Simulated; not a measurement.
# YGe2: results and run times by method

The system is a crystal of composition YGe2. A run at the r²SCAN level (3 atoms, 10×10×8 k mesh) took 3.5 s, on 2 threads of an AMD EPYC 9R45 (Zen 5). Every run below took under ten seconds.

Cell: 3 atoms, space group P6/mmm, edges of 4.411, 4.411 and 3.898 Å, angles of 90°, 90° and 120°, 21.89 Å³ per atom. Single points with forces, stress and populations, computed with an electronic-structure code. Settings: a 10×10×8 k mesh; no spin polarisation. Each one ran with 2 threads of an AMD EPYC 9R45 (Zen 5).
- LDA (plane waves to 420 eV with PAW): 1.5 s; no gap, pressure −5.3 GPa
- PBEsol (plane waves to 420 eV with PAW): 1.5 s; no gap, pressure −3.2 GPa
- r²SCAN (plane waves to 500 eV with PAW; also fields on a grid): 3.5 s; no gap, pressure −1.4 GPa

No ratio to LDA is drawn for r²SCAN, since the runs differ in settings.

The r²SCAN run was launched with `dft run input.yaml --threads 2 --pin off --max-ram 2662MiB --backend cpu --events-out ev --progress --plain --runs-dir out`.

Times are wall-clock times, each measured once on a host shared with other jobs, which makes it rough. The times of the program are those of a development build of December 2026. Results belong to these settings; their convergence is not shown here.
